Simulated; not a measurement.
# What HF and r²SCAN cost for C6H7PS

C6H7PS (SMILES Cc1cpccc1S) has 15 atoms, and is taken here as neutral and with spin multiplicity 1. A run at the r²SCAN-D4/def2-SVP level (155 basis functions) took 2.1 s, on 2 threads of an Intel Xeon Gold 6455B (Sapphire Rapids). Every run below took under ten seconds.

Neighbour distances include: C–S 1.78 Å, C–P 1.73 Å, C–C 1.37 to 1.50 Å, S–H 1.33 Å. Single points, run with an electronic-structure code. Hardware for each run: 2 threads of an Intel Xeon Gold 6455B (Sapphire Rapids).

| Method | Basis | Energy (hartree) | HOMO–LUMO gap (eV) | Wall time | Notes |
| --- | --- | --- | --- | --- | --- |
| r²SCAN-D4 | def2-SVP (155 functions) | −971.80015 | 3.60 | 2.1 s | no search from other starts |
| HF | STO-3G (55 functions) | −958.56596 | – | 0.34 s |  |

No cost ratio is given, since the runs differ in settings.

The r²SCAN-D4/def2-SVP run was launched with `dft run input.yaml --threads 2 --pin off --max-ram 5220MiB --events-out events.jsonl --progress --plain --runs-dir runs`.

Times are wall-clock times, each measured once on a host shared with other jobs, which makes it rough. The program was a development build of December 2026, and later builds may differ in speed. Unless noted, its times include a search for a lower state from other starts. The results hold for the settings shown, and need not be converged.
